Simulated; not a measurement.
# Zn32PSe31: results and run times by method

The system is a supercell of composition Zn32PSe31. A run at the HSE06 level (64 atoms, 1×1×1 shifted k mesh) finished in 1.7 min, on one NVIDIA GB200 GPU and 8 threads of an Arm Neoverse V2.

Cell: 64 atoms, edges of 11.267 Å, angles of 90°, 22.35 Å³ per atom. Single point with forces, populations and analysis of states, run with an electronic-structure code. Settings: plane waves to 420 eV with PAW; a 1×1×1 shifted k mesh; spin-polarised; symmetry off. HSE06 took 1.7 min on one NVIDIA GB200 GPU and 8 threads of an Arm Neoverse V2. Result: largest force 0.457 eV/Å.

At one k point in this cell, the results of HSE06 may be off.

Starting cell: 64 atoms, edges of 11.267 Å, angles of 90°, 22.35 Å³ per atom. Its atoms' positions may differ from those above. Relaxation of the atoms, run with an electronic-structure code. Further output: populations. Settings: plane waves to 420 eV with PAW; a 1×1×1 shifted k mesh; spin-polarised; symmetry off. PBEsol took 9.1 s on one NVIDIA GB200 GPU and 8 threads of an Arm Neoverse V2. Result: gap 0.02 eV, net moment 0.96 μB.

The HSE06 run was launched with `dft run in.yaml --threads 8 --pin off --max-ram 118750MiB --runs-dir r --events-out ev --progress --plain --backend cuda --devices 0, --max-vram 170GiB`.

Times are wall-clock times, each measured once on a host shared with other jobs, which makes it rough. Other jobs may have used the GPU too. The program was a development build of December 2026, and later builds may differ in speed. With spin, its times can include a search for a lower state. Gaps lie between the cell's highest filled and lowest empty level on the k mesh. The results hold for the settings shown, and need not be converged.
